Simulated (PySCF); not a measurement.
# Timings for H4SF2: CAM-B3LYP and PBE0

H4SF2 (SMILES F.F.S) has 7 atoms, and is taken here as neutral and with spin multiplicity 1. An NMR calculation at the PBE0/pcSseg-2 level (171 basis functions) needed 12 s in PySCF, on 1 thread of an Arm Neoverse V1. Every run below took under a minute.

Neighbour distances: S–H 1.35 Å, F–H 0.94 to 0.95 Å. No bond of normal length joins HF, HF and H2S, which come within 1.71 Å. TDDFT calculation with polarisability, run with PySCF 2.14.0 (with in-house routines). Settings: def2-SVPD (105 functions); density fitting. CAM-B3LYP (6 singlets and 2 triplets) took 6.6 s on 1 thread of an Arm Neoverse V1. Result: lowest singlet excitation 6.64 eV, HOMO–LUMO gap 10.52 eV.

The geometry is the same as above. NMR calculation with field gradients, run with PySCF 2.14.0 (with in-house routines). Settings: pcSseg-2 (171 functions); density fitting. PBE0 took 12 s on 1 thread of an Arm Neoverse V1. Result: mean H shielding 26.73 ppm, HOMO–LUMO gap 8.47 eV.

Times are wall-clock times, each measured once on a shared host, where other jobs can slow it. The results hold for the settings shown, and need not be converged.
